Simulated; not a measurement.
# Timings for AlB12: PBE, MP2 and more

AlB12 has 13 atoms, and is taken here with a charge of −1 and with spin multiplicity 1. A run at the MP2/ANO-RCC-VTZP level (394 basis functions) finished in 2.0 min, on 4 threads of an Arm Neoverse V1. Every run below took under five minutes.

Neighbour distances: Al–B 1.98 to 2.30 Å, B–B 1.53 to 2.02 Å. Single points, computed with an electronic-structure code. Settings: no search from other starts. Each run used 4 threads of an Arm Neoverse V1.

| Method | Basis | Energy (hartree) | Correlation energy (hartree) | HOMO–LUMO gap (eV) | Wall time | Notes |
| --- | --- | --- | --- | --- | --- | --- |
| PBE-D4 | def2-TZVPD (487 functions) | −540.01661 | – | 0.30 | 16 s | started from an earlier run |
| r²SCAN-D4 | def2-TZVPD (487 functions) | −540.37756 | – | 0.42 | 26 s | started from an earlier run |
| HF | 6-31G (121 functions) | −537.60925 | – | 4.99 | 1.6 s |  |
| B3LYP-D4 | 6-31G (121 functions) | −540.39275 | – | 1.04 | 3.4 s |  |
| BHLYP-D4 | def2-TZVPD (487 functions) | −540.38024 | – | 2.66 | 51 s | started from an earlier run |
| PBE0-D4 | def2-TZVPD (487 functions) | −540.06736 | – | 1.47 | 2.4 min | started from an earlier run |
| MP2 | ANO-RCC-VTZP (394 functions) | −539.71666 | −1.31681 | – | 2.0 min | 17 frozen orbitals; also forces |

With matching settings and hardware, B3LYP-D4/6-31G took about 2.1 times as long as HF/6-31G. No ratio to HF/6-31G is drawn for BHLYP-D4/def2-TZVPD, PBE0-D4/def2-TZVPD or MP2/ANO-RCC-VTZP, since the runs differ in settings.

The MP2/ANO-RCC-VTZP run was launched with `dft run in.yaml --threads 4 --pin off --events-out ev --progress --plain --max-ram 6963MiB`.

Times are wall-clock times, each measured once on a shared host, where other jobs can slow it. The program was a development build of December 2026, and later builds may differ in speed. Results belong to these settings; their convergence is not shown here.
